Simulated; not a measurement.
# Timings for CBClF: PBE, CCSD(T) and more

CBClF has 4 atoms, and is taken here with a charge of +1 and with spin multiplicity 1. A run at the CCSD(T)/def2-TZVPP level (135 basis functions) finished in 27 s, on 2 threads of an AMD EPYC 9R45 (Zen 5).

Neighbour distances: B–Cl 1.62 Å, B–F 1.24 Å. No bond of normal length joins BClF and C, which come within 3.00 Å. Single points, run with an electronic-structure code. Settings: def2-TZVPP (135 functions). Each run used 2 threads of an AMD EPYC 9R45 (Zen 5).

| Method | Energy (hartree) | Correlation energy (hartree) | HOMO–LUMO gap (eV) | Wall time | Notes |
| --- | --- | --- | --- | --- | --- |
| PBE-D4 | −622.11835 | – | – | 1.3 s |  |
| r²SCAN-D4 | −622.36728 | – | – | 1.6 s |  |
| B3LYP-D4 | −622.51641 | – | – | 1.4 s |  |
| PBE0-D4 | −622.15533 | – | 2.35 | 1.4 s |  |
| ωB97M-V | −622.43723 | – | – | 4.4 s |  |
| CCSD(T) | −621.72122 | −0.66610 | – | 27 s | 8 frozen orbitals |

With matching settings and hardware, r²SCAN-D4 took about 1.2 times as long as PBE-D4, ωB97M-V about 3.4 times and CCSD(T) about 20 times.

The CCSD(T) run was launched with `dft run in.yaml --threads 2 --pin off --events-out ev --progress --plain --max-ram 4352MiB`.

Each time is the wall time of a single run on a shared host, where other jobs can slow it. The times of the program are those of a development build of December 2026. Unless noted, its times include a search for a lower state from other starts. The results hold for the settings shown, and need not be converged.
